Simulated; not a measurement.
Cd2In2Sb2Te2 at 2 levels of theory: results, times and hardware

The system is an interface cell of composition Cd2In2Sb2Te2. A run at the HSE06 level (8 atoms, 4×3×2 k mesh) finished in 26 s, on one NVIDIA H100 GPU and 2 threads of an AMD EPYC 7R13 (Zen 3). Every run below took under a minute.

Cell: 8 atoms, edges of 4.610, 6.520 and 9.196 Å, angles of 90°. Single point with forces, populations and analysis of states, run with an electronic-structure code. Settings: plane waves to 420 eV with PAW; a 4×3×2 k mesh; no spin polarisation. HSE06 took 26 s on one NVIDIA H100 GPU and 2 threads of an AMD EPYC 7R13 (Zen 3). Result: gap 0.90 eV, largest force 0.117 eV/Å.

Another structure of this composition, at the start: 8 atoms, edges of 4.610, 6.520 and 9.183 Å, angles of 90°. Relaxation of the atoms and part of the cell, run with an electronic-structure code. Further output: populations. Settings: plane waves to 420 eV with PAW; a 6×4×3 k mesh; no spin polarisation. PBEsol took 20 s on one NVIDIA H100 GPU and 2 threads of an AMD EPYC 7R13 (Zen 3). Result: gap 0.08 eV.

The HSE06 run was launched with:
    dft run in.yaml --threads 2 --pin off --max-ram 19000MiB --runs-dir r --events-out ev --progress --plain --backend cuda --devices 0, --max-vram 18GiB

Each time is the wall time of a single run on a shared host, where other jobs can slow it. Other jobs may have used the GPU too. The times of the program are those of a development build of December 2026. Gaps lie between the cell's highest filled and lowest empty level on the k mesh. The results hold for the settings shown, and need not be converged.
